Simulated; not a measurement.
# La15O23F at 3 levels of theory: results, times and hardware

The system is a supercell of composition La15O23F. A run at the r²SCAN level (39 atoms, 1×1×1 shifted k mesh) finished in 23 s, on 8 threads of an Intel Xeon Platinum 8375C (Ice Lake). Every run below took under a minute.

Cell: 39 atoms, edges of 7.881, 7.881 and 12.376 Å, angles of 90°, 90° and 120°, 17.07 Å³ per atom. Single points with forces, run with an electronic-structure code. Settings: a 1×1×1 shifted k mesh; no spin polarisation. Each one ran with 8 threads of an Intel Xeon Platinum 8375C (Ice Lake).
- LDA (plane waves to 420 eV with PAW (an earlier set)): 7.8 s; gap 0.04 eV, largest force 0.370 eV/Å
- PBE (plane waves to 550 eV with PAW (an earlier set)): 11 s; gap 0.04 eV, largest force 0.019 eV/Å
- r²SCAN (plane waves to 500 eV with PAW (an earlier set)): 23 s; gap 0.05 eV, largest force 0.067 eV/Å

No ratio to PBE is drawn for r²SCAN, since the runs differ in settings.

The r²SCAN run was launched with `dft run input.yaml --threads 8 --pin off --max-ram 19783MiB --backend cpu --events-out ev --progress --plain --runs-dir out`.

Times are wall-clock times, each measured once on a shared host, where other jobs can slow it. The times of the program are those of a development build of December 2026. Gaps lie between the cell's highest filled and lowest empty level on the k mesh. The 1×1×1 mesh is coarse, and a denser one would cost more. The results hold for the settings shown, and need not be converged.
